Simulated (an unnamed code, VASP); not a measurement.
Al7Ge10As7 at 2 levels of theory: results, times and hardware

The system is an interface cell of composition Al7Ge10As7. A run at the HSE06 level (24 atoms, 4×3×1 k mesh) needed 47 s in the unnamed code, on one NVIDIA H100 GPU and 4 threads of an AMD EPYC 7R13 (Zen 3).

Cell: 24 atoms, edges of 4.013, 5.676 and 24.132 Å, angles of 90°. Single point with forces, populations and analysis of states, run with the unnamed code. Settings: plane waves to 420 eV with PAW; a 4×3×1 k mesh; no spin polarisation. HSE06 took 47 s on one NVIDIA H100 GPU and 4 threads of an AMD EPYC 7R13 (Zen 3). Result: gap 1.13 eV, largest force 0.047 eV/Å.

The cell is the same as above. Single point with forces and stress, run with VASP 6.6.1. Settings: plane waves to 410 eV with PAW (Al, As, Ge_d); a 6×4×1 k mesh; no spin polarisation. PBEsol result: gap 0.38 eV, largest force 0.022 eV/Å.

The HSE06 run was launched with:
    dft run in.yaml --threads 4 --pin off --max-ram 42750MiB --runs-dir r --events-out ev --progress --plain --backend cuda --devices 0, --max-vram 37GiB

Each time is the wall time of a single run on a host shared with other jobs, which makes it rough. Other jobs may have used the GPU too. The unnamed code was a development build of December 2026, and later builds may differ in speed. Gaps lie between the cell's highest filled and lowest empty level on the k mesh. The results hold for the settings shown, and need not be converged.
